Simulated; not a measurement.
# What PBE and PBE0 cost for VF3

VF3 has 4 atoms, and is taken here with a charge of −1 and with spin multiplicity 2. A run at the PBE0-D4/def2-TZVPD level (168 basis functions) finished in 6.0 s, on 4 threads of an Intel Xeon Platinum 8488C (Sapphire Rapids).

Neighbour distances: V–F 1.74 to 1.75 Å. Single points, computed with an electronic-structure code. Settings: def2-TZVPD (168 functions); unrestricted; no search from other starts. Hardware for each run: 4 threads of an Intel Xeon Platinum 8488C (Sapphire Rapids).
- PBE-D4 (started from an earlier run): 1.6 s; energy −1243.37895 hartree
- r²SCAN-D4 (started from an earlier run): 4.7 s; energy −1243.72813 hartree
- PBE0-D4: 6.0 s; energy −1243.37236 hartree

No ratio to PBE-D4 is drawn for r²SCAN-D4 or PBE0-D4, because of different settings or a start from an earlier run. The highest filled level lies above zero in at least one run, where the extra charge is then held only by the finite basis. ⟨S²⟩ of the unrestricted determinant reaches 1.45, against 0.75 for a pure spin state.

The PBE0-D4 run was launched with `dft run in.yaml --threads 4 --pin off --events-out ev --progress --plain --max-ram 3916MiB`.

Times are wall-clock times, each measured once on a shared host, where other jobs can slow it. The times of the program are those of a development build of December 2026. The results hold for the settings shown, and need not be converged.
